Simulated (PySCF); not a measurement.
C5H12P2 at 2 levels of theory: results, times and hardware

C5H12P2 (SMILES C=C(PC)PCC) has 19 atoms, and is taken here as neutral and with spin multiplicity 1. A TDDFT calculation at the PBE0/def2-SVPD level (244 basis functions) needed 49 s in PySCF, on 1 thread of an Arm Neoverse V2.

Neighbour distances: C–P 1.83 to 1.87 Å, C–C 1.33 to 1.52 Å, P–H 1.40 to 1.41 Å, C–H 1.08 to 1.09 Å. TDDFT calculations with polarisability, run with PySCF 2.14.0 (with in-house routines). Settings: density fitting. Each run used 1 thread of an Arm Neoverse V2.

Method  Basis                      Lowest singlet excitation (eV)  HOMO–LUMO gap (eV)  Wall time  Notes
B97-D   def2-SVP (166 functions)   4.71                            4.29                36 s       6 singlets and 5 triplets; also fields on a grid
PBE0    def2-SVPD (244 functions)  5.11                            6.11                49 s       6 singlets and 2 triplets

No ratio is drawn from the two times, since the runs differ in settings.

Times are wall-clock times, each measured once on a host shared with other jobs, which makes it rough. Results belong to these settings; their convergence is not shown here.
